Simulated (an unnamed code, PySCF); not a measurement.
ZrHSCl3 at 14 levels of theory: results, times and hardware

ZrHSCl3 (SMILES [SH][Zr]([Cl])([Cl])[Cl]) has 6 atoms, and is taken here as neutral and with spin multiplicity 1. A run at the CCSD(T)/def2-TZVPP level (238 basis functions) took 1.8 min in the unnamed code, on 4 threads of an Intel Xeon Platinum 8488C (Sapphire Rapids).

Neighbour distances: Zr–Cl 2.32 Å, Zr–S 2.41 Å, S–H 1.35 Å. Single points, computed with the unnamed code. Settings: core potential. Each run used 4 threads of an Intel Xeon Platinum 8488C (Sapphire Rapids).

Method     Basis                       Energy (hartree)  Correlation energy (hartree)  HOMO–LUMO gap (eV)  Dipole (D)  Wall time  Notes
LDA        def2-TZVPP (238 functions)  −1820.86771       –                             3.49                –           1.2 s
revPBE-D4  def2-TZVPP (238 functions)  −1826.53453       –                             3.58                –           1.8 s
B97M-V     def2-TZVPP (238 functions)  −1826.36482       –                             4.10                –           6.5 s
r²SCAN-D4  def2-TZVPP (238 functions)  −1826.72024       –                             3.98                0.67        3.8 s      also forces
HSE06-D4   def2-TZVPP (238 functions)  −1826.17505       –                             4.78                –           4.4 s
PBE0-D4    def2-TZVPP (238 functions)  −1826.20657       –                             5.55                –           3.0 s
ωB97X-V    def2-TZVPP (238 functions)  −1826.50258       –                             9.98                –           7.5 s
PBE-QIDH   def2-TZVPP (238 functions)  −1825.80762       –                             –                   –           5.5 s      20 frozen orbitals
MP2        def2-QZVPP (391 functions)  −1824.77251       −1.21483                      –                   –           12 s       20 frozen orbitals
RPA@PBE    def2-TZVPP (238 functions)  −1825.16031       −1.73766                      –                   –           3.9 s      20 frozen orbitals
CCSD(T)    def2-TZVPP (238 functions)  −1824.70087       −1.19689                      –                   –           1.8 min    20 frozen orbitals

With matching settings and hardware, PBE-QIDH/def2-TZVPP took about 4.6 times as long as LDA/def2-TZVPP, RPA@PBE/def2-TZVPP about 3.2 times and CCSD(T)/def2-TZVPP about 90 times. No ratio to LDA/def2-TZVPP is drawn for r²SCAN-D4/def2-TZVPP or MP2/def2-QZVPP, since the runs differ in settings.

The geometry is the same as above. Single points with forces, run with PySCF 2.14.0. Settings: core potential. Each run used 1 thread of an Intel Xeon at 2.7 GHz.

Method  Basis                      Energy (hartree)  Correlation energy (hartree)  HOMO–LUMO gap (eV)  Dipole (D)  Notes
BP86    def2-SVPD (150 functions)  −1826.44488       –                             3.50                0.65
HF      def2-SVP (108 functions)   −1822.88320       –                             11.94               0.78
PBE0    def2-SVP (108 functions)   −1825.57772       –                             5.57                0.81
MP2     def2-TZVP (194 functions)  −1824.53335       −1.03546                      –                   –           20 frozen orbitals

The CCSD(T)/def2-TZVPP run was launched with:
    dft run in.yaml --threads 4 --pin off --events-out ev --progress --plain --max-ram 10444MiB

Times are wall-clock times, each measured once on a shared host, where other jobs can slow it. The times of the unnamed code are those of a development build of December 2026. Unless noted, its times include a search for a lower state from other starts. The results hold for the settings shown, and need not be converged.
